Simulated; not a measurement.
# In9As9H26 at 3 levels of theory: results, times and hardware

In9As9H26 has 44 atoms, and is taken here as neutral and with spin multiplicity 1. A run at the PBE0-D4/def2-SVP level (652 basis functions) finished in 6.5 s, on one NVIDIA H100 GPU and 4 threads of an AMD EPYC 7R13 (Zen 3), building on an earlier run.

Neighbour distances: In–As 2.62 to 2.79 Å, In–H 1.73 to 1.75 Å, As–H 1.53 to 1.54 Å. Single points, computed with an electronic-structure code. Settings: def2-SVP (652 functions); no search from other starts; density fitting; core potential; started from an earlier run. Hardware for each run: one NVIDIA H100 GPU and 4 threads of an AMD EPYC 7R13 (Zen 3).
- PBE-D4 (also forces): 7.5 s; energy −21844.53032 hartree, HOMO–LUMO gap 2.92 eV, dipole 8.90 D
- r²SCAN-D4 (also forces): 9.5 s; energy −21848.15818 hartree, HOMO–LUMO gap 3.30 eV, dipole 9.36 D
- PBE0-D4: 6.5 s; energy −21845.16346 hartree, HOMO–LUMO gap 4.53 eV

No ratio to PBE-D4 is drawn for r²SCAN-D4 or PBE0-D4, because of different settings or a start from an earlier run.

The PBE0-D4 run was launched with `dft run in.yaml --threads 4 --pin off --events-out ev --progress --plain --max-ram 66560MiB --backend cuda --devices 0, --max-vram 37GiB`.

Times are wall-clock times, each measured once on a shared host, where other jobs can slow it. Other jobs may have used the GPU too. The times of the program are those of a development build of December 2026. Results belong to these settings; their convergence is not shown here.
